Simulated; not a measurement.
# CeSe2: results and run times by method

The system is a crystal of composition CeSe2. A run at the r²SCAN level (12 atoms, 4×4×4 k mesh) took 2.7 min, on 4 threads of an Arm Neoverse V1. Every run below took under five minutes.

Cell: 12 atoms, space group Pca2_1, edges of 7.303, 6.769 and 6.739 Å, angles of 90°, 27.76 Å³ per atom. Single points with forces, stress and populations, computed with an electronic-structure code. Settings: a 4×4×4 k mesh; no spin polarisation. Each one ran with 4 threads of an Arm Neoverse V1.

| Method | Basis | Gap (eV) | Pressure (GPa) | Largest force (eV/Å) | Wall time | Notes |
| --- | --- | --- | --- | --- | --- | --- |
| LDA | PAW, 420 eV | 0.50 | −4.6 | 0.092 | 51 s |  |
| PBEsol | PAW, 420 eV | 0.51 | −3.1 | 0.057 | 49 s |  |
| r²SCAN | PAW, 500 eV | 0.63 | −0.7 | 0.065 | 2.7 min | also fields on a grid |

No ratio to LDA is drawn for r²SCAN, since the runs differ in settings.

The r²SCAN run was launched with `dft run input.yaml --threads 4 --pin off --max-ram 8192MiB --backend cpu --events-out ev --progress --plain --runs-dir out`.

Times are wall-clock times, each measured once on a host shared with other jobs, which makes it rough. The times of the program are those of a development build of December 2026. Gaps are read on the k mesh, which can miss the band edges. Results belong to these settings; their convergence is not shown here.
